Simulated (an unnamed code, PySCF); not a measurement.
# How long does CCSD(T) take for InAsH3Cl3?

InAsH3Cl3 (SMILES [Cl][In-]([Cl])([Cl])[AsH3+]) has 8 atoms, and is taken here as neutral and with spin multiplicity 1. A run at the CCSD(T)/def2-TZVPP level (266 basis functions) needed 10 min in the unnamed code, on 4 threads of an Arm Neoverse V1.

Neighbour distances: In–As 2.80 Å, In–Cl 2.32 Å, As–H 1.50 Å. Single points, run with the unnamed code. Settings: core potential. Hardware for each run: 4 threads of an Arm Neoverse V1.

| Method | Basis | Energy (hartree) | Correlation energy (hartree) | HOMO–LUMO gap (eV) | Dipole (D) | Wall time | Notes |
| --- | --- | --- | --- | --- | --- | --- | --- |
| LDA | def2-TZVPP (266 functions) | −3800.52285 | – | 4.32 | – | 2.0 s |  |
| revPBE-D4 | def2-TZVPP (266 functions) | −3808.24636 | – | 4.55 | – | 3.7 s |  |
| B97M-V | def2-TZVPP (266 functions) | −3807.85284 | – | 5.22 | – | 19 s |  |
| r²SCAN-D4 | def2-TZVPP (266 functions) | −3808.59105 | – | 5.09 | 5.78 | 10 s | also forces |
| HSE06-D4 | def2-TZVPP (266 functions) | −3807.87362 | – | 6.04 | – | 8.5 s |  |
| PBE0-D4 | def2-TZVPP (266 functions) | −3807.89686 | – | 6.81 | – | 8.0 s |  |
| r²SCAN0-D4 | def2-TZVPP (266 functions) | −3808.53605 | – | 7.19 | – | 13 s |  |
| PBE-QIDH | def2-TZVPP (266 functions) | −3807.11757 | – | – | – | 12 s | 28 frozen orbitals |
| MP2 | def2-QZVPP (471 functions) | −3805.61212 | −1.65755 | – | – | 39 s | 28 frozen orbitals |
| RPA@PBE | def2-TZVPP (266 functions) | −3805.55292 | −1.76914 | – | – | 10 s | 28 frozen orbitals |
| CCSD(T) | def2-TZVPP (266 functions) | −3805.09090 | −1.22145 | – | – | 10 min | 28 frozen orbitals |

With matching settings and hardware, PBE-QIDH/def2-TZVPP took about 6.0 times as long as LDA/def2-TZVPP, RPA@PBE/def2-TZVPP about 5.0 times and CCSD(T)/def2-TZVPP about 300 times. No ratio to LDA/def2-TZVPP is drawn for r²SCAN-D4/def2-TZVPP or MP2/def2-QZVPP, since the runs differ in settings.

Another geometry was used too. Neighbour distances: In–As 2.79 Å, In–Cl 2.32 Å, As–H 1.50 Å. Single points, run with PySCF 2.14.0. Settings: def2-TZVPP (266 functions); density fitting; core potential. Each one ran with 2 threads of an Intel Xeon 6975P-C (Granite Rapids).

| Method | Energy (hartree) | HOMO–LUMO gap (eV) | Dipole (D) | Notes |
| --- | --- | --- | --- | --- |
| PBE-D4 | −3807.71667 | 4.50 | 5.50 |  |
| r²SCAN-D4 | −3808.59197 | 5.10 | 5.69 |  |
| B3LYP-D4 | −3808.78484 | 6.22 | 5.55 |  |
| PBE-QIDH | −3807.06991 | – | – | 33 frozen orbitals |

The CCSD(T)/def2-TZVPP run was launched with `dft run in.yaml --threads 4 --pin off --events-out ev --progress --plain --max-ram 11315MiB`.

Each time is the wall time of a single run on a shared host, where other jobs can slow it. The times of the unnamed code are those of a development build of December 2026. Unless noted, its times include a search for a lower state from other starts. Results belong to these settings; their convergence is not shown here.
